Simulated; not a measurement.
# C6H14Br2HfO4: results and run times by method

C6H14Br2HfO4 has 27 atoms, and is taken here with a charge of −1 and with spin multiplicity 2. A run at the PBE0-D4/def2-SVP level (306 basis functions) took 70 s, on 4 threads of an Arm Neoverse V2.

Neighbour distances include: Hf–Br 2.54 to 2.63 Å, Hf–O 1.96 to 2.41 Å, Hf–C 3.00 to 3.01 Å, C–O 1.39 to 1.44 Å. Single points, computed with an electronic-structure code. Settings: def2-SVP (306 functions); unrestricted; no search from other starts; core potential. Each one ran with 4 threads of an Arm Neoverse V2.
- PBE-D4 (started from an earlier run): 21 s; energy −5732.14268 hartree
- PBE0-D4: 70 s; energy −5732.32507 hartree

No cost ratio is given, since the runs differ in settings. The highest filled level lies above zero in at least one run, where the extra charge is then held only by the finite basis.

The PBE0-D4 run was launched with `dft run in.yaml --threads 4 --pin off --events-out ev --progress --plain --max-ram 6963MiB`.

Each time is the wall time of a single run on a host shared with other jobs, which makes it rough. The program was a development build of December 2026, and later builds may differ in speed. Results belong to these settings; their convergence is not shown here.
